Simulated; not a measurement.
# As5: results and run times by method

As5 has 5 atoms, and is taken here as neutral and with spin multiplicity 2. A run at the PBE0-D4/def2-TZVPD level (270 basis functions) took 39 s, on 4 threads of an Arm Neoverse V2.

Neighbour distances: As–As 2.26 to 2.62 Å. Single points, run with an electronic-structure code. Settings: def2-TZVPD (270 functions); unrestricted; no search from other starts. Each run used 4 threads of an Arm Neoverse V2.
- PBE-D4 (started from an earlier run): 13 s; energy −11177.81786 hartree
- r²SCAN-D4 (started from an earlier run): 45 s; energy −11179.42144 hartree
- PBE0-D4: 39 s; energy −11178.11588 hartree

No ratio to PBE-D4 is drawn for r²SCAN-D4 or PBE0-D4, because of different settings or a start from an earlier run.

The PBE0-D4 run was launched with `dft run in.yaml --threads 4 --pin off --events-out ev --progress --plain --max-ram 4787MiB`.

Each time is the wall time of a single run on a shared host, where other jobs can slow it. The times of the program are those of a development build of December 2026. The results hold for the settings shown, and need not be converged.
